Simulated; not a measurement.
# Si3H6BrF: results and run times by method

Si3H6BrF (SMILES F[SiH]([SiH3])[SiH2]Br) has 11 atoms, and is taken here as neutral and with spin multiplicity 1. A run at the CCSD(T)/def2-SVP level (130 basis functions) needed 15 s, on 2 threads of an Intel Xeon Platinum 8488C (Sapphire Rapids).

Neighbour distances: Si–Br 2.26 Å, Si–Si 2.36 Å, Si–F 1.64 Å, Si–H 1.49 Å. Single points, run with an electronic-structure code. Each one ran with 2 threads of an Intel Xeon Platinum 8488C (Sapphire Rapids).
- MP2 (def2-TZVPP, 289 functions; 25 frozen orbitals): 10 s; energy −3543.22085 hartree, correlation energy −0.89094 hartree
- CCSD(T) (def2-SVP, 130 functions; 25 frozen orbitals): 15 s; energy −3542.35269 hartree, correlation energy −0.78323 hartree

No cost ratio is given, since the runs differ in settings.

Another geometry was used too. Neighbour distances: Si–Br 2.24 Å, Si–Si 2.32 Å, Si–F 1.63 Å, Si–H 1.46 to 1.47 Å. Single point, run with an electronic-structure code. Settings: def2-SVP (130 functions); no search from other starts. r²SCAN-D4 took 1.9 s on 2 threads of an Intel Xeon Platinum 8488C (Sapphire Rapids). Result: energy −3545.36978 hartree, HOMO–LUMO gap 4.86 eV.

The CCSD(T)/def2-SVP run was launched with `dft run input.yaml --threads 2 --pin off --max-ram 5220MiB --events-out events.jsonl --progress --plain --runs-dir runs`.

Each time is the wall time of a single run on a shared host, where other jobs can slow it. The program was a development build of December 2026, and later builds may differ in speed. Unless noted, its times include a search for a lower state from other starts. The results hold for the settings shown, and need not be converged.
